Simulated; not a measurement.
# What HF and r²SCAN cost for C2H5BrLiSi

C2H5BrLiSi (SMILES [CH2][CH][SiH]1[LiH]<-[Br]1) has 10 atoms, and is taken here as neutral and with spin multiplicity 2. A run at the r²SCAN-D4/def2-SVP level (112 basis functions) finished in 9.3 s, on 2 threads of an Intel Xeon at 2.5 GHz (Skylake/Cascade Lake). Every run below took under ten seconds.

Neighbour distances include: Si–Br 2.23 Å, Li–Br 2.58 Å, Si–C 1.86 Å, Li–Si 2.62 Å. Single points, run with an electronic-structure code. Settings: unrestricted. Each run used 2 threads of an Intel Xeon at 2.5 GHz (Skylake/Cascade Lake).

| Method | Basis | Energy (hartree) | Wall time | Notes |
| --- | --- | --- | --- | --- |
| r²SCAN-D4 | def2-SVP (112 functions) | −2949.76179 | 9.3 s | no search from other starts |
| HF | STO-3G (47 functions) | −2915.30458 | 1.3 s |  |

No cost ratio is given, since the runs differ in settings. ⟨S²⟩ of the unrestricted determinant reaches 0.98, against 0.75 for a pure spin state.

The r²SCAN-D4/def2-SVP run was launched with `dft run input.yaml --threads 2 --pin off --max-ram 4350MiB --events-out events.jsonl --progress --plain --runs-dir runs`.

Times are wall-clock times, each measured once on a shared host, where other jobs can slow it. The times of the program are those of a development build of December 2026. Unless noted, its times include a search for a lower state from other starts. The results hold for the settings shown, and need not be converged.
